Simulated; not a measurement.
# What r²SCAN and CCSD(T) cost for C3H7Ge

C3H7Ge (SMILES [CH3][Ge]1[CH2][CH2]1) has 11 atoms, and is taken here as neutral and with spin multiplicity 2. A run at the CCSD(T)/def2-SVP level (109 basis functions) finished in 62 s, on 2 threads of an Arm Neoverse V1. Every run below took under five minutes.

Neighbour distances: Ge–C 2.04 to 2.37 Å, C–C 1.39 Å, C–H 1.09 to 1.10 Å. Single points, computed with an electronic-structure code. Settings: unrestricted. Each one ran with 2 threads of an Arm Neoverse V1.

| Method | Basis | Energy (hartree) | Correlation energy (hartree) | Wall time | Notes |
| --- | --- | --- | --- | --- | --- |
| MP2 | def2-TZVPP (239 functions) | −2193.77309 | −0.75531 | 20 s | 12 frozen orbitals |
| CCSD(T) | def2-SVP (109 functions) | −2193.32361 | −0.70306 | 62 s | 12 frozen orbitals |

No ratio is drawn from the two times, since the runs differ in settings.

Another geometry was used too. Neighbour distances: Ge–C 2.04 to 2.22 Å, C–C 1.42 Å, C–H 1.08 to 1.09 Å. Single point, computed with an electronic-structure code. Settings: def2-SVP (109 functions); unrestricted; no search from other starts. r²SCAN-D4 took 5.7 s on 2 threads of an Arm Neoverse V1. Result: energy −2195.03311 hartree.

The CCSD(T)/def2-SVP run was launched with `dft run input.yaml --threads 2 --pin off --max-ram 4350MiB --events-out events.jsonl --progress --plain --runs-dir runs`.

Times are wall-clock times, each measured once on a shared host, where other jobs can slow it. The program was a development build of December 2026, and later builds may differ in speed. Unless noted, its times include a search for a lower state from other starts. The results hold for the settings shown, and need not be converged.
